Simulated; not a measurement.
# How long does PBE0 take for Sn2F3?

Sn2F3 has 5 atoms, and is taken here with a charge of −1 and with spin multiplicity 3, which need not be its ground state. A run at the PBE0-D4/def2-TZVPD level (232 basis functions) needed 10 s, on 4 threads of an Arm Neoverse V1.

Neighbour distances: Sn–Sn 3.46 Å, Sn–F 1.95 to 2.18 Å. Single points, computed with an electronic-structure code. Settings: def2-TZVPD (232 functions); unrestricted; no search from other starts; core potential. Hardware for each run: 4 threads of an Arm Neoverse V1.
- PBE-D4 (started from an earlier run): 4.8 s; energy −728.19451 hartree
- r²SCAN-D4 (started from an earlier run): 13 s; energy −728.51186 hartree
- PBE0-D4: 10 s; energy −728.18925 hartree

No ratio to PBE-D4 is drawn for r²SCAN-D4 or PBE0-D4, because of different settings or a start from an earlier run. The highest filled level lies above zero in at least one run, where the extra charge is then held only by the finite basis.

The PBE0-D4 run was launched with `dft run in.yaml --threads 4 --pin off --events-out ev --progress --plain --max-ram 4787MiB`.

Times are wall-clock times, each measured once on a host shared with other jobs, which makes it rough. The times of the program are those of a development build of December 2026. The results hold for the settings shown, and need not be converged.
